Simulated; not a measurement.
# The cost of calculations on C2H7NO2Si2

C2H7NO2Si2 (SMILES O=C[SiH2]N[SiH2]C=O) has 14 atoms, and is taken here as neutral and with spin multiplicity 1. A run at the CCSD(T)/def2-SVP level (141 basis functions) needed 23 s, on 2 threads of an Intel Xeon 6975P-C (Granite Rapids). Every run below took under a minute.

Neighbour distances include: Si–N 1.72 to 1.75 Å, Si–C 1.93 to 1.94 Å, C–O 1.22 Å, Si–H 1.49 Å. Single points, run with an electronic-structure code. Each one ran with 2 threads of an Intel Xeon 6975P-C (Granite Rapids).
- MP2 (def2-TZVPP, 337 functions; 15 frozen orbitals): 15 s; energy −863.22714 hartree, correlation energy −1.21975 hartree
- CCSD(T) (def2-SVP, 141 functions; 15 frozen orbitals): 23 s; energy −862.52779 hartree, correlation energy −1.07010 hartree

No ratio is drawn from the two times, since the runs differ in settings.

Another geometry was used too. Neighbour distances include: Si–N 1.71 to 1.75 Å, Si–C 1.91 to 1.93 Å, C–O 1.21 Å, Si–H 1.46 to 1.47 Å. Single point, run with an electronic-structure code. Settings: def2-SVP (141 functions); no search from other starts. r²SCAN-D4 took 2.7 s on 2 threads of an Intel Xeon 6975P-C (Granite Rapids). Result: energy −864.00122 hartree, HOMO–LUMO gap 2.43 eV.

The CCSD(T)/def2-SVP run was launched with `dft run input.yaml --threads 2 --pin off --max-ram 5220MiB --events-out events.jsonl --progress --plain --runs-dir runs`.

Times are wall-clock times, each measured once on a shared host, where other jobs can slow it. The times of the program are those of a development build of December 2026. Unless noted, its times include a search for a lower state from other starts. Results belong to these settings; their convergence is not shown here.
